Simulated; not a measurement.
# CH3SiZn at 2 levels of theory: results, times and hardware

CH3SiZn has 6 atoms, and is taken here with a charge of −1 and with spin multiplicity 3, which need not be its ground state. A run at the PBE0/def2-TZVPD level (158 basis functions) needed 70 s, on 1 thread of an AMD EPYC (Zen 3). Every run below took under five minutes.

Neighbour distances: Zn–Si 2.62 Å, Si–C 1.79 Å, Si–H 1.56 Å, C–H 1.11 Å. Single point, computed with an electronic-structure code. Settings: def2-TZVPD (158 functions); unrestricted. PBE0 took 70 s on 1 thread of an AMD EPYC (Zen 3). Result: energy −2108.31456 hartree.

Another geometry was used too. Neighbour distances: Zn–Si 2.59 Å, Si–C 1.78 Å, Si–H 1.55 Å, C–H 1.10 Å. Single point, run with an electronic-structure code. Settings: def2-SVPD (102 functions); unrestricted; no search from other starts. r²SCAN-D4 took 18 s on 1 thread of an AMD EPYC (Zen 3). Result: energy −2108.27418 hartree.

The highest filled level lies above zero in at least one run, where the extra charge is then held only by the finite basis.

The PBE0/def2-TZVPD run was launched with `dft run input.yaml --threads 1 --pin off --max-ram 2610MiB --events-out events.jsonl --progress --plain --runs-dir runs`.

Times are wall-clock times, each measured once on a host shared with other jobs, which makes it rough. The program was a development build of December 2026, and later builds may differ in speed. Unless noted, its times include a search for a lower state from other starts. The results hold for the settings shown, and need not be converged.
